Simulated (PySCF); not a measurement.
# C7H10AlN: results and run times by method

C7H10AlN (SMILES C=Cc1ccc[n+]([AlH3-])c1) has 19 atoms, and is taken here as neutral and with spin multiplicity 1. A TDDFT calculation at the B3LYP/def2-SVPD level (264 basis functions) needed 1.7 min in PySCF, on 1 thread of an Arm Neoverse N1.

Neighbour distances include: Al–N 1.99 Å, C–N 1.32 Å, C–C 1.33 to 1.46 Å, Al–H 1.57 to 1.58 Å. NMR calculation with field gradients, a triplet excitation and fields on a grid, computed with PySCF 2.14.0 (with in-house routines). Settings: pcSseg-1 (210 functions); density fitting. PBE0 took 42 s on 1 thread of an Arm Neoverse V2. Result: mean C shielding 46.7 ppm, mean H shielding 24.98 ppm, HOMO–LUMO gap 4.68 eV.

Another geometry was used too. Neighbour distances include: Al–N 2.06 Å, C–N 1.34 Å, C–C 1.34 to 1.47 Å, Al–H 1.61 Å. TDDFT calculation with polarisability, run with PySCF 2.14.0 (with in-house routines). Settings: def2-SVPD (264 functions); density fitting; continuum solvent, dichloromethane. B3LYP (6 singlets) took 1.7 min on 1 thread of an Arm Neoverse N1. Result: lowest singlet excitation 4.38 eV, HOMO–LUMO gap 4.87 eV.

Each time is the wall time of a single run on a host shared with other jobs, which makes it rough. Results belong to these settings; their convergence is not shown here.
